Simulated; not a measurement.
# CH4Cl2FNOW at 2 levels of theory: results, times and hardware

CH4Cl2FNOW has 11 atoms, and is taken here with a charge of −1 and with spin multiplicity 2. A run at the PBE-QIDH/def2-mTZVP level (173 basis functions) needed 2.4 min, on 2 threads of an AMD EPYC 7R13 (Zen 3). Every run below took under five minutes.

Neighbour distances include: W–Cl 2.29 to 2.37 Å, W–F 1.86 Å, W–O 1.86 Å, W–N 1.74 Å. Single point with forces, computed with an electronic-structure code. Settings: def2-mTZVP (173 functions); unrestricted; core potential. BLYP-D4 took 31 s on 2 threads of an AMD EPYC 7R13 (Zen 3). Result: energy −1258.11863 hartree.

Another geometry was used too. Neighbour distances include: W–Cl 2.21 to 2.28 Å, W–F 2.04 Å, W–O 1.85 Å, W–N 1.90 Å. No bond of normal length joins CH2Cl2FNOW, H and H, which come within 1.31 Å. The geometry need not be a minimum. Single point, run with an electronic-structure code. Settings: def2-mTZVP (173 functions); unrestricted; core potential. PBE-QIDH (14 frozen orbitals) took 2.4 min on 2 threads of an AMD EPYC 7R13 (Zen 3). Result: energy −1256.89824 hartree.

⟨S²⟩ of the unrestricted determinant reaches 1.26, against 0.75 for a pure spin state.

The PBE-QIDH run was launched with `dft run in.yaml --threads 2 --pin off --events-out ev --progress --plain --max-ram 32768MiB --backend cpu`.

Times are wall-clock times, each measured once on a host shared with other jobs, which makes it rough. The program was a development build of December 2026, and later builds may differ in speed. Unless noted, its times include a search for a lower state from other starts. Results belong to these settings; their convergence is not shown here.
